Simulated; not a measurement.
# What BLYP and CCSD(T) cost for C5H7ClFGaO2

C5H7ClFGaO2 (SMILES CC1=CC(C)=[O+][Ga-]([F])([Cl])[O]1) has 17 atoms, and is taken here as neutral and with spin multiplicity 1. A run at the CCSD(T)/def2-TZVPP level (436 basis functions) finished in 53 s, on one NVIDIA H100 GPU and 4 threads of an AMD EPYC 7R13 (Zen 3). Every run below took under a minute.

Neighbour distances include: Ga–Cl 2.13 Å, Ga–F 1.75 Å, Ga–O 1.89 Å, C–O 1.28 Å. Single points, computed with an electronic-structure code. Each run used one NVIDIA H100 GPU and 4 threads of an AMD EPYC 7R13 (Zen 3).

| Method | Basis | Energy (hartree) | Correlation energy (hartree) | HOMO–LUMO gap (eV) | Dipole (D) | Wall time | Notes |
| --- | --- | --- | --- | --- | --- | --- | --- |
| BLYP-D4 | def2-TZVPP (436 functions) | −2830.45335 | – | 3.52 | – | 2.2 s |  |
| revPBE-D4 | def2-TZVPP (436 functions) | −2830.14927 | – | 3.54 | – | 2.2 s |  |
| B97M-V | def2-TZVPP (436 functions) | −2829.91631 | – | 4.01 | – | 4.6 s |  |
| r²SCAN-D4 | def2-TZVPP (436 functions) | −2830.21551 | – | 3.90 | 6.78 | 2.8 s | also forces |
| HSE06-D4 | def2-TZVPP (436 functions) | −2829.56202 | – | 4.74 | – | 4.5 s |  |
| PBE0-D4 | def2-TZVPP (436 functions) | −2829.59275 | – | 5.51 | – | 2.3 s |  |
| ωB97X-V | def2-TZVPP (436 functions) | −2830.08980 | – | 9.86 | – | 6.5 s |  |
| B2PLYP | def2-TZVPP (436 functions) | −2829.65759 | – | – | – | 5.5 s | 22 frozen orbitals |
| MP2 | def2-QZVPP (825 functions) | −2828.09550 | −2.30030 | – | – | 11 s | 22 frozen orbitals |
| RPA@PBE | def2-TZVPP (436 functions) | −2828.58998 | −3.00818 | – | – | 3.2 s | 22 frozen orbitals |
| CCSD(T) | def2-TZVPP (436 functions) | −2827.76762 | −2.04519 | – | – | 53 s | 22 frozen orbitals |

No ratio to BLYP-D4/def2-TZVPP is drawn for the higher levels, because of different settings or a GPU on a shared host.

The CCSD(T)/def2-TZVPP run was launched with `dft run in.yaml --threads 4 --pin off --events-out ev --progress --plain --max-ram 46080MiB --backend cuda --devices 0, --max-vram 37GiB`.

Each time is the wall time of a single run on a shared host, where other jobs can slow it. Other jobs may have used the GPU too. The program was a development build of December 2026, and later builds may differ in speed. Unless noted, its times include a search for a lower state from other starts. Results belong to these settings; their convergence is not shown here.
